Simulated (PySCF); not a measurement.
# Timings for C14H16Si: ωB97X-D and PBE0

C14H16Si (SMILES C[Si](C)(c1ccccc1)c1ccccc1) has 31 atoms, and is taken here as neutral and with spin multiplicity 1. An NMR calculation at the PBE0/pcSseg-1 level (342 basis functions) took 86 s in PySCF, on 2 threads of an Intel Xeon 6975P-C (Granite Rapids). Every run below took under five minutes.

Neighbour distances: Si–C 1.88 to 1.89 Å, C–C 1.39 to 1.40 Å, C–H 1.09 to 1.10 Å. NMR calculations, run with PySCF 2.14.0 (with in-house routines). Settings: pcSseg-1 (342 functions); density fitting. Each run used 2 threads of an Intel Xeon 6975P-C (Granite Rapids).
- PBE0 (also field gradients and fields on a grid): 86 s; mean C shielding 66.6 ppm, mean H shielding 26.40 ppm, HOMO–LUMO gap 6.58 eV
- ωB97X-D: 87 s; mean C shielding 65.8 ppm, mean H shielding 26.50 ppm, HOMO–LUMO gap 10.04 eV

No ratio is drawn from the two times, since the runs differ in settings.

Each time is the wall time of a single run on a shared host, where other jobs can slow it. Results belong to these settings; their convergence is not shown here.
